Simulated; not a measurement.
# How long does PBE0 take for C2HOZn?

C2HOZn has 5 atoms, and is taken here with a charge of +1 and with spin multiplicity 3, which need not be its ground state. A run at the PBE0/def2-TZVPD level (174 basis functions) needed 14 s, on 1 thread of an AMD EPYC (Zen 3). Every run below took under a minute.

Neighbour distances: Zn–C 2.16 Å, C–O 1.14 Å, C–C 1.35 Å, C–H 1.10 Å. Single point with forces, run with an electronic-structure code. Settings: def2-TZVPD (174 functions); unrestricted. PBE0 took 14 s on 1 thread of an AMD EPYC (Zen 3). Result: energy −1930.69368 hartree.

Another geometry was used too. Neighbour distances: Zn–C 1.94 Å, C–O 1.14 Å, C–C 1.31 Å, C–H 1.08 Å. Single point, computed with an electronic-structure code. Settings: def2-SVP (78 functions); unrestricted; no search from other starts. r²SCAN-D4 took 7.8 s on 1 thread of an AMD EPYC (Zen 3). Result: energy −1930.57738 hartree.

The PBE0/def2-TZVPD run was launched with `dft run input.yaml --threads 1 --pin off --max-ram 2610MiB --events-out events.jsonl --progress --plain --runs-dir runs`.

Each time is the wall time of a single run on a host shared with other jobs, which makes it rough. The program was a development build of December 2026, and later builds may differ in speed. Unless noted, its times include a search for a lower state from other starts. The results hold for the settings shown, and need not be converged.
